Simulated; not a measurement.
# Al3H3: results and run times by method

Al3H3 has 6 atoms, and is taken here with a charge of −1 and with spin multiplicity 2. A run at the CCSD(T)/def2-TZVPD level (156 basis functions) needed 18 s, on 4 threads of an Arm Neoverse V2, building on an earlier run. Every run below took under a minute.

Neighbour distances: Al–Al 2.47 to 2.69 Å, Al–H 1.62 Å. No bond of normal length joins Al3H2 and H, which come within 1.94 Å. Single points, run with an electronic-structure code. Settings: def2-TZVPD (156 functions); unrestricted. Each one ran with 4 threads of an Arm Neoverse V2.

| Method | Energy (hartree) | Correlation energy (hartree) | Wall time | Notes |
| --- | --- | --- | --- | --- |
| PBE-D4 | −728.69301 | – | 2.1 s | no search from other starts; started from an earlier run |
| r²SCAN-D4 | −729.01406 | – | 4.9 s | no search from other starts; started from an earlier run |
| PBE0-D4 | −728.75655 | – | 3.4 s |  |
| CCSD(T) | −727.76142 | −0.30280 | 18 s | 15 frozen orbitals; no search from other starts; started from an earlier run |

No ratio to PBE-D4 is drawn for r²SCAN-D4, PBE0-D4 or CCSD(T), because of different settings or a start from an earlier run. The highest filled level lies above zero in at least one run, where the extra charge is then held only by the finite basis.

The CCSD(T) run was launched with `dft run in.yaml --threads 4 --pin off --events-out ev --progress --plain --max-ram 3916MiB`.

Each time is the wall time of a single run on a shared host, where other jobs can slow it. The times of the program are those of a development build of December 2026. Unless noted, its times include a search for a lower state from other starts. Results belong to these settings; their convergence is not shown here.
